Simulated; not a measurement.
How long does CCSD(T) take for C3H11NO3Ti?

C3H11NO3Ti (SMILES C[O][Ti]([NH2])([O]C)[O]C) has 19 atoms, and is taken here as neutral and with spin multiplicity 1. A run at the CCSD(T)/def2-TZVPP level (435 basis functions) needed 52 s, on one NVIDIA H100 GPU and 4 threads of an AMD EPYC 7R13 (Zen 3). Every run below took under a minute.

Neighbour distances include: Ti–O 1.79 Å, Ti–N 1.89 Å, C–O 1.39 Å, N–H 1.01 Å. Single points, run with an electronic-structure code. Each run used one NVIDIA H100 GPU and 4 threads of an AMD EPYC 7R13 (Zen 3).

Method      Basis                       Energy (hartree)  Correlation energy (hartree)  HOMO–LUMO gap (eV)  Dipole (D)  Wall time  Notes
LDA         def2-TZVPP (435 functions)  −1245.96508       –                             3.96                –           3.6 s
BLYP-D4     def2-TZVPP (435 functions)  −1251.13404       –                             3.96                –           3.6 s
B97M-V      def2-TZVPP (435 functions)  −1250.88814       –                             4.41                –           8.0 s
r²SCAN-D4   def2-TZVPP (435 functions)  −1250.94571       –                             4.37                0.89        6.5 s      also forces
HSE06-D4    def2-TZVPP (435 functions)  −1250.49631       –                             5.59                –           6.5 s
PBE0-D4     def2-TZVPP (435 functions)  −1250.52561       –                             6.38                –           6.0 s
r²SCANh-D4  def2-TZVPP (435 functions)  −1250.90388       –                             5.28                –           4.7 s
B2PLYP      def2-TZVPP (435 functions)  −1250.71286       –                             –                   –           6.5 s      12 frozen orbitals
MP2         def2-QZVPP (822 functions)  −1249.84303       −2.03393                      –                   –           7.0 s      12 frozen orbitals
RPA@PBE     def2-TZVPP (435 functions)  −1250.62443       −3.00480                      –                   –           6.5 s      12 frozen orbitals
CCSD(T)     def2-TZVPP (435 functions)  −1249.79602       −2.02128                      –                   –           52 s       12 frozen orbitals

No ratio to LDA/def2-TZVPP is drawn for the higher levels, because of different settings or a GPU on a shared host.

The CCSD(T)/def2-TZVPP run was launched with:
    dft run in.yaml --threads 4 --pin off --events-out ev --progress --plain --max-ram 66560MiB --backend cuda --devices 0, --max-vram 37GiB

Each time is the wall time of a single run on a host shared with other jobs, which makes it rough. Other jobs may have used the GPU too. The times of the program are those of a development build of December 2026. Unless noted, its times include a search for a lower state from other starts. The results hold for the settings shown, and need not be converged.
